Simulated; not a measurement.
# What LDA and r²SCAN cost for RhN

The system is a crystal of composition RhN. A run at the r²SCAN level (2 atoms, 12×12×12 k mesh) took 3.5 s, on 2 threads of an Arm Neoverse V1. Every run below took under ten seconds.

Cell: 2 atoms, space group F-43m, edges of 3.252 Å, angles of 60°, 12.16 Å³ per atom. Single points with forces, stress and populations, computed with an electronic-structure code. Settings: a 12×12×12 k mesh; no spin polarisation. Each one ran with 2 threads of an Arm Neoverse V1.

| Method | Basis | Gap (eV) | Pressure (GPa) | Wall time | Notes |
| --- | --- | --- | --- | --- | --- |
| LDA | PAW, 420 eV | none | −13.6 | 2.0 s |  |
| PBEsol | PAW, 420 eV | none | −8.4 | 2.1 s |  |
| r²SCAN | PAW, 500 eV | none | −3.8 | 3.5 s | also fields on a grid |

No ratio to LDA is drawn for r²SCAN, since the runs differ in settings.

The r²SCAN run was launched with `dft run input.yaml --threads 2 --pin off --max-ram 2662MiB --backend cpu --events-out ev --progress --plain --runs-dir out`.

Each time is the wall time of a single run on a host shared with other jobs, which makes it rough. The times of the program are those of a development build of December 2026. Results belong to these settings; their convergence is not shown here.
